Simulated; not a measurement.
# How long does CCSD(T) take for CHBMgSe?

CHBMgSe has 5 atoms, and is taken here as neutral and with spin multiplicity 1. A run at the CCSD(T)/def2-TZVPP level (156 basis functions) needed 88 s, on 2 threads of an Arm Neoverse V2. Every run below took under five minutes.

Neighbour distances: C–Se 1.71 Å, Mg–B 2.20 Å, B–C 1.40 Å, Mg–H 1.70 Å. Single points, computed with an electronic-structure code. Settings: def2-TZVPP (156 functions). Each run used 2 threads of an Arm Neoverse V2.
- PBE-D4: 21 s; energy −2664.50565 hartree
- r²SCAN-D4: 77 s; energy −2664.99394 hartree
- B3LYP-D4: 33 s; energy −2665.14535 hartree
- PBE0-D4: 31 s; energy −2664.59874 hartree, HOMO–LUMO gap 1.39 eV
- ωB97M-V: 1.9 min; energy −2664.90087 hartree
- CCSD(T) (12 frozen orbitals): 88 s; energy −2663.22796 hartree, correlation energy −0.75676 hartree

With matching settings and hardware, r²SCAN-D4 took about 3.7 times as long as PBE-D4, ωB97M-V about 5.5 times and CCSD(T) about 4.2 times.

The CCSD(T) run was launched with `dft run in.yaml --threads 2 --pin off --events-out ev --progress --plain --max-ram 4352MiB`.

Each time is the wall time of a single run on a host shared with other jobs, which makes it rough. The program was a development build of December 2026, and later builds may differ in speed. Unless noted, its times include a search for a lower state from other starts. Results belong to these settings; their convergence is not shown here.
